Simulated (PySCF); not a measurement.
# How long does PBE0 take for C6H9ClO2?

C6H9ClO2 (SMILES C=C(CCl)OC(=O)CC) has 18 atoms, and is taken here as neutral and with spin multiplicity 1. An NMR calculation at the PBE0/pcSseg-1 level (205 basis functions) finished in 67 s in PySCF, on 1 thread of an Arm Neoverse N1. Every run below took under five minutes.

Neighbour distances: C–Cl 1.79 Å, C–O 1.20 to 1.37 Å, C–C 1.34 to 1.51 Å, C–H 1.09 to 1.10 Å. TDDFT calculation with polarisability, computed with PySCF 2.14.0 (with in-house routines). Settings: def2-SVPD (265 functions); density fitting; continuum solvent, acetone. ωB97X-D (6 singlets) took 2.2 min on 1 thread of an Arm Neoverse N1. Result: lowest singlet excitation 5.81 eV, HOMO–LUMO gap 10.45 eV.

The geometry is the same as above. NMR calculation, computed with PySCF 2.14.0 (with in-house routines). Settings: pcSseg-1 (205 functions); density fitting; continuum solvent, dichloromethane. PBE0 took 67 s on 1 thread of an Arm Neoverse N1. Result: mean C shielding 94.7 ppm, mean H shielding 28.08 ppm, HOMO–LUMO gap 6.88 eV.

Each time is the wall time of a single run on a host shared with other jobs, which makes it rough. The results hold for the settings shown, and need not be converged.
